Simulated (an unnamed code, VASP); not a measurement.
# Cd2SnSe3 at 2 levels of theory: results, times and hardware

The system is a crystal of composition Cd2SnSe3. A relaxation of cell and atoms at the r²SCAN+rVV10 level (6 atoms, 6×6×4 k mesh) finished in 2.5 min in the unnamed code, on 2 threads of an Intel Xeon Platinum 8375C (Ice Lake).

Starting cell: 6 atoms, space group P-4m2, edges of 3.970, 3.970 and 9.517 Å, angles of 90°, 25.00 Å³ per atom. Relaxation of cell and atoms, run with the unnamed code. Settings: plane waves to 500 eV with PAW; a 6×6×4 k mesh; no spin polarisation. r²SCAN+rVV10 took 2.5 min on 2 threads of an Intel Xeon Platinum 8375C (Ice Lake). Result: relaxed volume 25.57 Å³/atom, no gap.

The cell is the same as at the start above. Single point with forces and stress, run with VASP 6.6.1. Settings: plane waves to 500 eV with PAW (Cd, Se, Sn_d); a 6×6×2 k mesh; no spin polarisation; PBEsol, with 1 MPI rank on an Intel Xeon. Result: no gap, pressure 0.3 GPa, largest force 0.042 eV/Å.

The r²SCAN+rVV10 run was launched with `dft run input.yaml --threads 2 --pin off --max-ram 2211MiB --backend cpu --events-out ev --progress --plain --runs-dir out`.

Times are wall-clock times, each measured once on a shared host, where other jobs can slow it. The times of the unnamed code are those of a development build of December 2026. The results hold for the settings shown, and need not be converged.
